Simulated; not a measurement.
# What PBEsol and HSE06 cost for Zn31CS32

The system is a supercell of composition Zn31CS32 with a charge of −1 per cell. A run at the HSE06 level (64 atoms, 1×1×1 shifted k mesh) took 77 s, on one NVIDIA GB300 GPU and 8 threads of an Arm Neoverse V2. Every run below took under five minutes.

Cell: 64 atoms, edges of 10.713 Å, angles of 90°, 19.21 Å³ per atom. Single point with forces, populations and analysis of states, computed with an electronic-structure code. Settings: plane waves to 420 eV with PAW; a 1×1×1 shifted k mesh; spin-polarised; symmetry off. HSE06 took 77 s on one NVIDIA GB300 GPU and 8 threads of an Arm Neoverse V2. Result: largest force 0.148 eV/Å.

At one k point in this cell, the results of HSE06 may be off.

Starting cell: 64 atoms, edges of 10.713 Å, angles of 90°, 19.21 Å³ per atom. Its atoms' positions may differ from those above. Relaxation of the atoms, computed with an electronic-structure code. Further output: populations. Settings: plane waves to 420 eV with PAW; a 1×1×1 shifted k mesh; spin-polarised; symmetry off. PBEsol took 20 s on one NVIDIA GB300 GPU and 8 threads of an Arm Neoverse V2. Result: gap 0.83 eV, net moment 1.00 μB.

The HSE06 run was launched with `dft run in.yaml --threads 8 --pin off --max-ram 118750MiB --runs-dir r --events-out ev --progress --plain --backend cuda --devices 0,`.

Each time is the wall time of a single run on a shared host, where other jobs can slow it. Other jobs may have used the GPU too. The program was a development build of December 2026, and later builds may differ in speed. With spin, its times can include a search for a lower state. Gaps lie between the cell's highest filled and lowest empty level on the k mesh. Results belong to these settings; their convergence is not shown here.
